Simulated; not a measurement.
Timings for CH3FOSi: PBE, MP2 and more

CH3FOSi has 7 atoms, and is taken here with a charge of +1 and with spin multiplicity 2. A run at the MP2/def2-QZVPP level (331 basis functions) finished in 34 s, on 2 threads of an Arm Neoverse V1. Every run below took under a minute.

Neighbour distances include: Si–O 1.68 Å, Si–C 1.82 Å, C–F 1.36 Å, C–O 1.42 Å. Single points, run with an electronic-structure code. Settings: unrestricted. Each run used 2 threads of an Arm Neoverse V1.

Method     Basis                       Energy (hartree)  Correlation energy (hartree)  Wall time  Notes
PBE-D4     def2-TZVPP (177 functions)  −503.81587        –                             3.7 s
r²SCAN-D4  def2-TZVPP (177 functions)  −504.05497        –                             9.0 s
B3LYP-D4   def2-TZVPP (177 functions)  −504.20164        –                             6.0 s
PBE0-D4    def2-TZVPP (177 functions)  −503.83385        –                             5.5 s
ωB97M-V    def2-TZVPP (177 functions)  −504.08947        –                             19 s
B2PLYP     def2-TZVPP (177 functions)  −503.91843        –                             16 s       8 frozen orbitals
MP2        def2-TZVPP (177 functions)  −503.30652        −0.73177                      4.7 s      8 frozen orbitals
MP2        def2-QZVPP (331 functions)  −503.38481        −0.79103                      34 s       8 frozen orbitals

No ratio to PBE-D4/def2-TZVPP is drawn for the higher levels, because of different settings or searches for a lower state.

The MP2/def2-QZVPP run was launched with:
    dft run in.yaml --threads 2 --pin off --events-out ev --progress --plain --max-ram 4352MiB

Times are wall-clock times, each measured once on a shared host, where other jobs can slow it. The times of the program are those of a development build of December 2026. Unless noted, its times include a search for a lower state from other starts. The results hold for the settings shown, and need not be converged.
